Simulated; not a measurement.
C14H10CoN2O8 at 6 levels of theory: results, times and hardware

C14H10CoN2O8 has 35 atoms, and is taken here with a charge of −1 and with spin multiplicity 5, which need not be its ground state. A run at the PBE0-D4/def2-TZVP level (849 basis functions) took 31 s, on one NVIDIA H100 GPU and 2 threads of an AMD EPYC 7R13 (Zen 3). Every run below took under a minute.

Neighbour distances include: Co–O 2.03 to 2.10 Å, Co–N 2.13 Å, C–O 1.24 to 1.31 Å, C–N 1.35 Å. Single points, computed with an electronic-structure code. Settings: def2-TZVP (849 functions); unrestricted; no search from other starts; density fitting. Hardware for each run: one NVIDIA H100 GPU and 2 threads of an AMD EPYC 7R13 (Zen 3).

Method     Energy (hartree)  Wall time  Notes
LDA        −2621.79987       13 s       started from an earlier run
PBE-D4     −2632.74909       18 s       started from an earlier run
B97M-V     −2633.85271       57 s       started from an earlier run
r²SCAN-D4  −2633.69495       28 s       started from an earlier run
HF         −2625.84846       26 s       started from an earlier run
PBE0-D4    −2632.70568       31 s

No ratio to PBE-D4 is drawn for B97M-V, r²SCAN-D4 or PBE0-D4, because of different settings or a start from an earlier run. ⟨S²⟩ of the unrestricted determinant reaches 7.03, against 6.00 for a pure spin state.

The PBE0-D4 run was launched with:
    dft run in.yaml --threads 2 --pin off --events-out ev --progress --plain --max-ram 32768MiB --backend cuda --devices 0, --max-vram 18GiB

Times are wall-clock times, each measured once on a host shared with other jobs, which makes it rough. Other jobs may have used the GPU too. The times of the program are those of a development build of December 2026. The results hold for the settings shown, and need not be converged.
